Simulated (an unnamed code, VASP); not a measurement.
# Nb2SnAs4: results and run times by method

The system is a crystal of composition Nb2SnAs4. A relaxation of cell and atoms at the r²SCAN+rVV10 level (7 atoms, 6×6×6 k mesh) took 2.7 h in VASP, with 1 MPI rank on an AMD EPYC (Zen 5).

Starting cell: 7 atoms, space group I4/mmm, edges of 7.427 Å, angles of 139.5°, 139.5° and 58.5°, 24.41 Å³ per atom. Relaxation of cell and atoms, computed with VASP 6.6.1. Settings: plane waves to 600 eV with PAW (As, Nb_sv, Sn_d); a 6×6×6 k mesh; no spin polarisation. r²SCAN+rVV10 took 2.7 h with 1 MPI rank on an AMD EPYC (Zen 5). Result: relaxed volume 24.92 Å³/atom, no gap.

The time of r²SCAN+rVV10 includes a first step with PBE, which took 6.4 min.

Starting cell: 7 atoms, space group I4/mmm, edges of 8.393 Å, angles of 148.3°, 148.3° and 45.4°, 23.21 Å³ per atom. Relaxation of cell and atoms, computed with the unnamed code. Settings: plane waves to 420 eV with PAW; a 6×6×6 k mesh; no spin polarisation; PBEsol. Result: relaxed volume 24.41 Å³/atom, no gap.

Each step of the r²SCAN+rVV10 run was launched with `mpirun -np 1 vasp_std > vasp.out`.

Each time is the wall time of a single run on a host shared with other jobs, which makes it rough. Results belong to these settings; their convergence is not shown here.
